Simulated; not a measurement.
The cost of calculations on Li2GeH2S

Li2GeH2S has 6 atoms, and is taken here as neutral and with spin multiplicity 1. A run at the CCSD(T)/def2-TZVPP level (156 basis functions) finished in 48 s, on 1 thread of an Arm Neoverse V2. Every run below took under a minute.

Neighbour distances include: Ge–S 2.39 Å, Li–Ge 2.47 to 2.64 Å, Li–S 2.19 to 2.20 Å, Ge–H 1.57 to 1.64 Å. Single points, run with an electronic-structure code. Each run used 1 thread of an Arm Neoverse V2.

Method   Basis                       Energy (hartree)  Correlation energy (hartree)  HOMO–LUMO gap (eV)  Dipole (D)  Wall time  Notes
PBE0     def2-TZVPD (152 functions)  −2491.11130       –                             4.23                3.62        6.9 s      also forces
CCSD(T)  def2-TZVPP (156 functions)  −2489.64166       −0.57410                      –                   –           48 s       14 frozen orbitals

No ratio is drawn from the two times, since the runs differ in settings.

The CCSD(T)/def2-TZVPP run was launched with:
    dft run input.yaml --threads 1 --pin off --max-ram 2610MiB --events-out events.jsonl --progress --plain --runs-dir runs

Each time is the wall time of a single run on a host shared with other jobs, which makes it rough. The program was a development build of December 2026, and later builds may differ in speed. Unless noted, its times include a search for a lower state from other starts. Results belong to these settings; their convergence is not shown here.
